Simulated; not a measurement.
# Timings for CsBrF: PBE and r²SCAN

The system is a crystal of composition CsBrF. A relaxation of cell and atoms at the r²SCAN+rVV10 level (6 atoms, 6×6×2 k mesh) finished in 1.8 min, on 2 threads of an AMD EPYC 7R13 (Zen 3). Every run below took under five minutes.

Starting cell: 6 atoms, space group P4/nmm, edges of 4.310, 4.310 and 11.055 Å, angles of 90°, 34.22 Å³ per atom. Relaxation of cell and atoms, computed with an electronic-structure code. Settings: plane waves to 500 eV with PAW; a 6×6×2 k mesh; no spin polarisation. r²SCAN+rVV10 took 1.8 min on 2 threads of an AMD EPYC 7R13 (Zen 3). Result: relaxed volume 33.22 Å³/atom, no gap.

Starting cell: 6 atoms, space group P4/nmm, edges of 4.668, 4.668 and 8.786 Å, angles of 90°, 31.91 Å³ per atom. Relaxation of cell and atoms, computed with an electronic-structure code. Settings: plane waves to 420 eV with PAW; a 4×4×2 k mesh; no spin polarisation. PBE took 68 s on 1 thread of an Arm Neoverse V1. Result: relaxed volume 31.09 Å³/atom, no gap.

The r²SCAN+rVV10 run was launched with `dft run input.yaml --threads 2 --pin off --max-ram 29491MiB --backend cpu --events-out ev --progress --plain --runs-dir out`.

Times are wall-clock times, each measured once on a shared host, where other jobs can slow it. The times of the program are those of a development build of December 2026. The results hold for the settings shown, and need not be converged.
